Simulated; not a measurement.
Timings for CH3AlBrCl: PBEsol and ωB97

CH3AlBrCl has 7 atoms, and is taken here with a charge of −1 and with spin multiplicity 2. A run at the ωB97/6-31G* level (88 basis functions) took 25 s, on 2 threads of an Arm Neoverse V1. Every run below took under a minute.

Neighbour distances include: Al–Br 2.63 Å, C–Br 2.01 Å, Al–Cl 2.10 Å, Al–C 1.95 Å. Single points with forces, computed with an electronic-structure code. Settings: unrestricted. Each one ran with 2 threads of an Arm Neoverse V1.

Method             Basis                        Energy (hartree)  Wall time
PBEsol-D3(BJ)-ATM  aug-pcseg-2 (274 functions)  −3313.10128       47 s
ωB97               6-31G* (88 functions)        −3316.52496       25 s

No cost ratio is given, since the runs differ in settings.

The ωB97/6-31G* run was launched with:
    dft run in.yaml --threads 2 --pin off --events-out ev --progress --plain --max-ram 4352MiB

Times are wall-clock times, each measured once on a host shared with other jobs, which makes it rough. The program was a development build of December 2026, and later builds may differ in speed. Unless noted, its times include a search for a lower state from other starts. Results belong to these settings; their convergence is not shown here.
